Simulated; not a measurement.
# Timings for InGeSiH2: HF and r²SCAN

InGeSiH2 (SMILES [GeH+]=[SiH][In]) has 5 atoms, and is taken here with a charge of +1 and with spin multiplicity 1. A run at the r²SCAN-D4/def2-SVP level (86 basis functions) took 4.8 s, on 1 thread of an Arm Neoverse N1. Every run below took under ten seconds.

Neighbour distances: In–Si 2.97 Å, Ge–Si 2.44 Å, Ge–H 1.78 Å, Si–H 1.54 Å. Single points, run with an electronic-structure code. Each one ran with 1 thread of an Arm Neoverse N1.

| Method | Basis | Energy (hartree) | HOMO–LUMO gap (eV) | Wall time | Notes |
| --- | --- | --- | --- | --- | --- |
| r²SCAN-D4 | def2-SVP (86 functions) | −2557.20946 | 1.46 | 4.8 s | no search from other starts; core potential |
| HF | STO-3G (56 functions) | −8021.11287 | – | 2.0 s |  |

No ratio is drawn from the two times, since the runs differ in settings.

The r²SCAN-D4/def2-SVP run was launched with `dft run input.yaml --threads 1 --pin off --max-ram 2610MiB --events-out events.jsonl --progress --plain --runs-dir runs`.

Each time is the wall time of a single run on a shared host, where other jobs can slow it. The times of the program are those of a development build of December 2026. Unless noted, its times include a search for a lower state from other starts. Results belong to these settings; their convergence is not shown here.
